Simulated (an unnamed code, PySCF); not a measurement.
# C2H11GeNSi: results and run times by method

C2H11GeNSi (SMILES CN[SiH2][CH2][GeH3]) has 16 atoms, and is taken here as neutral and with spin multiplicity 1. A TDDFT calculation at the CAM-B3LYP/def2-SVPD level (210 basis functions) finished in PySCF.

Neighbour distances include: Ge–C 1.96 Å, Si–N 1.72 Å, Si–C 1.90 Å, C–N 1.44 Å. Single points, computed with the unnamed code. Hardware for each run: 4 threads of an Arm Neoverse V1.
- r²SCAN-D4 (def2-SVP, 147 functions; no search from other starts): 1.9 s; energy −2503.51838 hartree
- HF (STO-3G, 53 functions): 0.24 s; energy −2472.36357 hartree

No cost ratio is given, since the runs differ in settings.

Another geometry was used too. Neighbour distances include: Ge–C 1.96 Å, Si–N 1.73 Å, Si–C 1.88 Å, C–N 1.44 Å. TDDFT calculation with polarisability, computed with PySCF 2.14.0 (with in-house routines). Settings: def2-SVPD (210 functions); density fitting; continuum solvent, acetonitrile; CAM-B3LYP (6 singlets). Result: lowest singlet excitation 6.06 eV, HOMO–LUMO gap 9.07 eV.

The r²SCAN-D4/def2-SVP run was launched with `dft run input.yaml --threads 4 --pin off --max-ram 7830MiB --events-out events.jsonl --progress --plain --runs-dir runs`.

Each time is the wall time of a single run on a shared host, where other jobs can slow it. The unnamed code was a development build of December 2026, and later builds may differ in speed. Unless noted, its times include a search for a lower state from other starts. Results belong to these settings; their convergence is not shown here.
